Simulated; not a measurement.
# The cost of calculations on Pt36C2H3

The system is a slab of composition Pt36C2H3. A run at the r²SCAN level (41 atoms, 4×4×1 k mesh) finished in 8.3 s, on one NVIDIA H100 GPU and 4 threads of an AMD EPYC 7R13 (Zen 3).

Cell: 41 atoms, edges of 8.316, 8.316 and 23.290 Å, angles of 90°, 90° and 60°. Single points with forces, run with an electronic-structure code. Settings: a 4×4×1 k mesh; no spin polarisation. Each run used one NVIDIA H100 GPU and 4 threads of an AMD EPYC 7R13 (Zen 3).
- PBE (plane waves to 420 eV with PAW): 4.7 s; no gap, largest force 0.507 eV/Å
- RPBE (plane waves to 420 eV with PAW): 5.3 s; no gap, largest force 0.691 eV/Å
- r²SCAN (plane waves to 500 eV with PAW): 8.3 s; no gap, largest force 0.448 eV/Å

No ratio to PBE is drawn for r²SCAN, since the runs differ in settings.

Each time is the wall time of a single run on a host shared with other jobs, which makes it rough. Other jobs may have used the GPU too. The times of the program are those of a development build of December 2026. The results hold for the settings shown, and need not be converged.
